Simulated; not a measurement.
# B2SiH3F: results and run times by method

B2SiH3F (SMILES FBB[SiH]) has 7 atoms, and is taken here as neutral and with spin multiplicity 1. A run at the r²SCAN-D4/def2-SVP level (75 basis functions) finished in 5.2 s, on 1 thread of an Intel Xeon at 2.5 GHz (Skylake/Cascade Lake). Every run below took under ten seconds.

Neighbour distances include: B–Si 1.83 Å, B–F 1.36 Å, B–B 1.63 Å, Si–H 1.48 Å. Single points, run with an electronic-structure code. Each one ran with 1 thread of an Intel Xeon at 2.5 GHz (Skylake/Cascade Lake).

| Method | Basis | Energy (hartree) | HOMO–LUMO gap (eV) | Wall time | Notes |
| --- | --- | --- | --- | --- | --- |
| r²SCAN-D4 | def2-SVP (75 functions) | −440.44244 | 1.65 | 5.2 s | no search from other starts |
| HF | STO-3G (27 functions) | −434.00097 | – | 0.91 s |  |

No ratio is drawn from the two times, since the runs differ in settings. A busy host probably lengthened the run of r²SCAN-D4/def2-SVP.

The r²SCAN-D4/def2-SVP run was launched with `dft run input.yaml --threads 1 --pin off --max-ram 2610MiB --events-out events.jsonl --progress --plain --runs-dir runs`.

Each time is the wall time of a single run on a shared host, where other jobs can slow it. The program was a development build of December 2026, and later builds may differ in speed. Unless noted, its times include a search for a lower state from other starts. The results hold for the settings shown, and need not be converged.
